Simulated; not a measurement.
HfH4O4: results and run times by method

HfH4O4 has 9 atoms, and is taken here with a charge of −1 and with spin multiplicity 2. A run at the PBE0-D4/def2-TZVPD level (239 basis functions) took 18 s, on 4 threads of an Arm Neoverse V2, building on an earlier run. Every run below took under a minute.

Neighbour distances: Hf–O 1.92 to 2.30 Å, O–O 1.48 Å, Hf–H 1.86 Å, O–H 0.96 to 0.97 Å. Single points, computed with an electronic-structure code. Settings: def2-TZVPD (239 functions); unrestricted; no search from other starts; core potential; started from an earlier run. Each one ran with 4 threads of an Arm Neoverse V2.

Method     Energy (hartree)  Wall time
PBE-D4     −351.26345        13 s
r²SCAN-D4  −351.42038        23 s
PBE0-D4    −351.20136        18 s

No ratio to PBE-D4 is drawn for r²SCAN-D4 or PBE0-D4, because of a start from an earlier run. The highest filled level lies above zero in at least one run, where the extra charge is then held only by the finite basis.

The PBE0-D4 run was launched with:
    dft run in.yaml --threads 4 --pin off --events-out ev --progress --plain --max-ram 3916MiB

Times are wall-clock times, each measured once on a shared host, where other jobs can slow it. The program was a development build of December 2026, and later builds may differ in speed. Results belong to these settings; their convergence is not shown here.
